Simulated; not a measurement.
The cost of calculations on BaYF5

The system is a crystal of composition BaYF5. A run at the r²SCAN level (14 atoms, 4×4×3 k mesh) needed 70 s, on 1 thread of an Arm Neoverse V1.

Cell: 14 atoms, space group C2/c, edges of 6.419, 6.419 and 8.702 Å, angles of 110.4°, 110.4° and 71.5°, 21.93 Å³ per atom. Single points with forces, stress, populations and field gradients, run with an electronic-structure code. Settings: a 4×4×3 k mesh; no spin polarisation. Each run used 1 thread of an Arm Neoverse V1.

Method  Basis        Gap (eV)  Pressure (GPa)  Largest force (eV/Å)  Wall time  Notes
PBE     PAW, 420 eV  6.56      −0.6            0.083                 34 s       also fields on a grid
r²SCAN  PAW, 500 eV  7.18      −1.9            0.169                 70 s

No ratio is drawn from the two times, since the runs differ in settings.

The r²SCAN run was launched with:
    dft run input.yaml --threads 1 --pin off --max-ram 2560MiB --backend cpu --events-out ev --progress --plain --runs-dir out

Each time is the wall time of a single run on a shared host, where other jobs can slow it. The times of the program are those of a development build of December 2026. Gaps are read on the k mesh, which can miss the band edges. Results belong to these settings; their convergence is not shown here.
